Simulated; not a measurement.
What PBEsol and HSE06 cost for VPb31S32

The system is a supercell of composition VPb31S32 with a charge of +3 per cell. A run at the HSE06 level (64 atoms, 1×1×1 shifted k mesh) finished in 33 s, on one NVIDIA GB200 GPU and 8 threads of an Arm Neoverse V2. Every run below took under a minute.

Cell: 64 atoms, edges of 11.800 Å, angles of 90°, 25.67 Å³ per atom. Single point with forces, populations and analysis of states, computed with an electronic-structure code. Settings: plane waves to 420 eV with PAW; a 1×1×1 shifted k mesh; no spin polarisation; symmetry off. HSE06 took 33 s on one NVIDIA GB200 GPU and 8 threads of an Arm Neoverse V2. Result: gap 0.98 eV, largest force 0.408 eV/Å.

Starting cell: 64 atoms, edges of 11.800 Å, angles of 90°, 25.67 Å³ per atom. Its atoms' positions may differ from those above. Relaxation of the atoms, computed with an electronic-structure code. Further output: populations. Settings: plane waves to 420 eV with PAW; a 1×1×1 shifted k mesh; no spin polarisation; symmetry off. PBEsol took 11 s on one NVIDIA GB200 GPU and 8 threads of an Arm Neoverse V2. Result: gap 0.63 eV.

The HSE06 run was launched with:
    dft run in.yaml --threads 8 --pin off --max-ram 118750MiB --runs-dir r --events-out ev --progress --plain --backend cuda --devices 0, --max-vram 170GiB

Each time is the wall time of a single run on a shared host, where other jobs can slow it. Other jobs may have used the GPU too. The program was a development build of December 2026, and later builds may differ in speed. Gaps lie between the cell's highest filled and lowest empty level on the k mesh. The results hold for the settings shown, and need not be converged.
